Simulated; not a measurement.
# Timings for W2H4: PBE, CCSD(T) and more

W2H4 has 6 atoms, and is taken here with a charge of −1 and with spin multiplicity 4, which need not be its ground state. A run at the CCSD(T)/def2-TZVPD level (122 basis functions) needed 81 s, on 4 threads of an Arm Neoverse V2, building on an earlier run. Every run below took under five minutes.

Neighbour distances: W–W 2.26 Å, W–H 1.74 to 1.82 Å. Single points, run with an electronic-structure code. Settings: def2-TZVPD (122 functions); unrestricted; core potential; started from an earlier run. Each run used 4 threads of an Arm Neoverse V2.

| Method | Energy (hartree) | Correlation energy (hartree) | Wall time | Notes |
| --- | --- | --- | --- | --- |
| BLYP-D4 | −136.46203 | – | 2.5 s | no search from other starts |
| PBE-D4 | −136.56065 | – | 2.1 s | no search from other starts |
| B97M-V | −136.45366 | – | 10 s | no search from other starts |
| r²SCAN-D4 | −136.54033 | – | 4.9 s | no search from other starts |
| LC-ωPBE | −136.45664 | – | 6.0 s | no search from other starts |
| PBE0-D4 | −136.44143 | – | 4.8 s |  |
| ωB97M-V | −136.23078 | – | 28 s | no search from other starts |
| PBE-QIDH | −136.16177 | – | 3.6 s | no frozen orbitals; no search from other starts |
| RPA@PBE | −136.05189 | −1.19274 | 3.3 s | no frozen orbitals; no search from other starts |
| CCSD(T) | −135.75831 | −0.80805 | 81 s | no frozen orbitals; no search from other starts |

No ratio to PBE-D4 is drawn for the higher levels, because of different settings or a start from an earlier run. The highest filled level lies above zero in at least one run, where the extra charge is then held only by the finite basis. ⟨S²⟩ of the unrestricted determinant reaches 5.06, against 3.75 for a pure spin state. The T1 diagnostic reaches 0.079, so coupled cluster is less dependable here than usual.

The CCSD(T) run was launched with `dft run in.yaml --threads 4 --pin off --events-out ev --progress --plain --max-ram 3916MiB`.

Each time is the wall time of a single run on a shared host, where other jobs can slow it. The program was a development build of December 2026, and later builds may differ in speed. Unless noted, its times include a search for a lower state from other starts. The results hold for the settings shown, and need not be converged.
